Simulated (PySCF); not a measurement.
Timings for PNH3: HF, CCSD(T) and more

PNH3 (SMILES [NH-]P) has 5 atoms, and is taken here with a charge of −1 and with spin multiplicity 1. A run at the CCSD(T)/ma-def2-TZVP level (94 basis functions) finished in 13 s in PySCF, on 1 thread of an Arm Neoverse V2. Every run below took under a minute.

Neighbour distances: P–N 1.66 Å, P–H 1.47 Å, N–H 1.02 Å. Single points, computed with PySCF 2.14.0 (with in-house routines). Settings: ma-def2-TZVP (94 functions). Each one ran with 1 thread of an Arm Neoverse V2.

Method        Energy (hartree)  Correlation energy (hartree)  HOMO–LUMO gap (eV)  Wall time  Notes
HF            −396.92061        –                             7.82                0.25 s     density fitting
ωB97X-D3(BJ)  −397.96198        –                             7.40                1.7 s      density fitting; also fields on a grid
MP2           −397.30232        −0.38168                      –                   1.0 s      6 frozen orbitals
CCSD(T)       −397.34359        −0.42294                      –                   13 s       6 frozen orbitals

No ratio to HF is drawn for ωB97X-D3(BJ), MP2 or CCSD(T), since the runs differ in settings. MP2 gives 90 % of the correlation energy of CCSD(T).

Each time is the wall time of a single run on a host shared with other jobs, which makes it rough. Results belong to these settings; their convergence is not shown here.
